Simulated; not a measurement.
AlHSCl2 at 8 levels of theory: results, times and hardware

AlHSCl2 has 5 atoms, and is taken here with a charge of +1 and with spin multiplicity 2. A run at the CCSD(T)/def2-TZVPP level (182 basis functions) finished in 67 s, on 4 threads of an Arm Neoverse V2. Every run below took under five minutes.

Neighbour distances: Al–Cl 2.08 Å, Al–S 2.16 Å, S–H 1.35 Å. Single points, run with an electronic-structure code. Settings: unrestricted. Hardware for each run: 4 threads of an Arm Neoverse V2.

Method     Basis                       Energy (hartree)  Correlation energy (hartree)  Wall time  Notes
PBE-D4     def2-TZVPP (182 functions)  −1560.80934       –                             14 s
r²SCAN-D4  def2-TZVPP (182 functions)  −1561.37449       –                             31 s
B3LYP-D4   def2-TZVPP (182 functions)  −1561.55665       –                             13 s
PBE0-D4    def2-TZVPP (182 functions)  −1560.92950       –                             11 s
ωB97M-V    def2-TZVPP (182 functions)  −1561.39760       –                             15 s
B2PLYP     def2-TZVPP (182 functions)  −1560.97915       –                             7.0 s      20 frozen orbitals
MP2        def2-QZVPP (310 functions)  −1559.61235       −0.63612                      13 s       20 frozen orbitals
CCSD(T)    def2-TZVPP (182 functions)  −1559.59445       −0.66197                      67 s       20 frozen orbitals

No ratio to PBE-D4/def2-TZVPP is drawn for the higher levels, because of different settings or searches for a lower state.

The CCSD(T)/def2-TZVPP run was launched with:
    dft run in.yaml --threads 4 --pin off --events-out ev --progress --plain --max-ram 10444MiB

Times are wall-clock times, each measured once on a host shared with other jobs, which makes it rough. The program was a development build of December 2026, and later builds may differ in speed. Unless noted, its times include a search for a lower state from other starts. The results hold for the settings shown, and need not be converged.
